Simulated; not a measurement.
# The cost of calculations on MgSi47C47

The system is a supercell of composition MgSi47C47 with a charge of −1 per cell. A run at the HSE06 level (95 atoms, 1×1×1 shifted k mesh) needed 6.6 min, on 8 threads of an Arm Neoverse V2, building on an earlier run. Every run below took under ten minutes.

Cell: 95 atoms, edges of 10.718, 10.718 and 10.129 Å, angles of 90°, 90° and 120°, 10.61 Å³ per atom. Single points with forces, computed with an electronic-structure code. Settings: a 1×1×1 shifted k mesh; spin-polarised; total moment held. Each run used 8 threads of an Arm Neoverse V2.

| Method | Basis | Gap (eV) | Largest force (eV/Å) | Net moment (μB) | Wall time | Notes |
| --- | --- | --- | --- | --- | --- | --- |
| PBE | PAW (an earlier set), 420 eV | 0.58 | 0.020 | 1.00 | 10 s | started from an earlier run |
| r²SCAN | PAW (an earlier set), 500 eV | 0.90 | 0.184 | 1.00 | 46 s |  |
| HSE06 | PAW (an earlier set), 420 eV | – | 0.294 | – | 6.6 min | started from an earlier run; also populations, field gradients and analysis of states |

No ratio to PBE is drawn for r²SCAN or HSE06, since the runs differ in settings. At one k point in this cell, the results of HSE06 may be off.

The HSE06 run was launched with `dft run input.yaml --threads 8 --pin off --max-ram 18841MiB --backend cpu --events-out ev --progress --plain --runs-dir out`.

Each time is the wall time of a single run on a host shared with other jobs, which makes it rough. The times of the program are those of a development build of December 2026. With spin, its times can include a search for a lower state. Gaps lie between the cell's highest filled and lowest empty level on the k mesh. Results belong to these settings; their convergence is not shown here.
